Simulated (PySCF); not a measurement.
# The cost of calculations on C3H8B

C3H8B (SMILES [CH2-]B(C)C) has 12 atoms, and is taken here with a charge of −1 and with spin multiplicity 1. A run at the B3LYP-D3(BJ)/ma-def2-TZVP level (188 basis functions) finished in 5.7 s in PySCF, on 1 thread of an AMD EPYC 7B13 (Zen 3). Every run below took under a minute.

Neighbour distances: B–C 1.47 to 1.62 Å, C–H 1.10 to 1.11 Å. Single points, computed with PySCF 2.14.0 (with in-house routines). Settings: ma-def2-TZVP (188 functions); density fitting. Each one ran with 1 thread of an AMD EPYC 7B13 (Zen 3).
- HF: 1.5 s; energy −142.97466 hartree, HOMO–LUMO gap 5.39 eV
- B3LYP-D3(BJ): 5.7 s; energy −144.07764 hartree, HOMO–LUMO gap 2.39 eV
- LC-ωPBE: 13 s; energy −143.94747 hartree, HOMO–LUMO gap 5.85 eV
- PBE0-D3(BJ): 5.6 s; energy −143.86310 hartree, HOMO–LUMO gap 2.73 eV

No ratio to HF is drawn for B3LYP-D3(BJ), LC-ωPBE or PBE0-D3(BJ), because of a very short run. The highest filled level lies above zero in at least one run, where the extra charge is then held only by the finite basis.

Times are wall-clock times, each measured once on a host shared with other jobs, which makes it rough. Results belong to these settings; their convergence is not shown here.
